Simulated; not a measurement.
# What r²SCAN and PBE0 cost for C8H9F5O2

C8H9F5O2 (SMILES CC1(CC(F)F)CC(F)OC(=O)C1(F)F) has 24 atoms, and is taken here as neutral and with spin multiplicity 1. A run at the PBE0-D4/def2-TZVP level (519 basis functions) took 13 s, on 8 threads of an AMD EPYC 7R43 (Zen 3). Every run below took under a minute.

Neighbour distances: C–F 1.35 to 1.37 Å, C–O 1.19 to 1.40 Å, C–C 1.52 to 1.55 Å, C–H 1.09 to 1.10 Å. Single points, computed with an electronic-structure code. Each one ran with 8 threads of an Intel Xeon 6975P-C (Granite Rapids).

| Method | Basis | Energy (hartree) | HOMO–LUMO gap (eV) | Wall time | Notes |
| --- | --- | --- | --- | --- | --- |
| r²SCAN-D4 | def2-SVP (255 functions) | −958.77392 | 5.38 | 1.7 s | no search from other starts |
| HF | STO-3G (84 functions) | −942.39308 | – | 0.40 s |  |

No ratio is drawn from the two times, since the runs differ in settings.

Another geometry was used too. Neighbour distances: C–F 1.36 to 1.38 Å, C–O 1.20 to 1.42 Å, C–C 1.52 to 1.55 Å, C–H 1.11 Å. Single point, run with an electronic-structure code. Settings: def2-TZVP (519 functions). PBE0-D4 took 13 s on 8 threads of an AMD EPYC 7R43 (Zen 3). Result: energy −959.37208 hartree.

The PBE0-D4/def2-TZVP run was launched with `dft run input.yaml --threads 8 --pin off --max-ram 13920MiB --events-out events.jsonl --progress --plain --runs-dir runs`.

Times are wall-clock times, each measured once on a shared host, where other jobs can slow it. The times of the program are those of a development build of December 2026. Unless noted, its times include a search for a lower state from other starts. The results hold for the settings shown, and need not be converged.
